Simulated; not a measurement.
# BaSi2O5: results and run times by method

The system is a crystal of composition BaSi2O5. A run at the r²SCAN level (8 atoms, 6×6×4 k mesh) took 23 s, on 1 thread of an Intel Xeon 6975P-C (Granite Rapids), building on an earlier run. Every run below took under a minute.

Cell: 8 atoms, space group C2, edges of 4.784, 4.784 and 6.279 Å, angles of 94°, 94° and 58.4°, 15.26 Å³ per atom. Single points with analysis of states, run with an electronic-structure code. Settings: a 6×6×4 k mesh; no spin polarisation; started from an earlier run. Each run used 1 thread of an Intel Xeon 6975P-C (Granite Rapids).

| Method | Basis | Gap (eV) | Wall time |
| --- | --- | --- | --- |
| PBE | PAW, 420 eV | 4.80 | 14 s |
| r²SCAN | PAW, 500 eV | 5.41 | 23 s |

No ratio is drawn from the two times, since the runs differ in settings.

The r²SCAN run was launched with `dft run input.yaml --threads 1 --pin off --max-ram 2560MiB --backend cpu --events-out ev --progress --plain --runs-dir out`.

Times are wall-clock times, each measured once on a host shared with other jobs, which makes it rough. The program was a development build of December 2026, and later builds may differ in speed. Gaps are read on the k mesh, which can miss the band edges. Results belong to these settings; their convergence is not shown here.
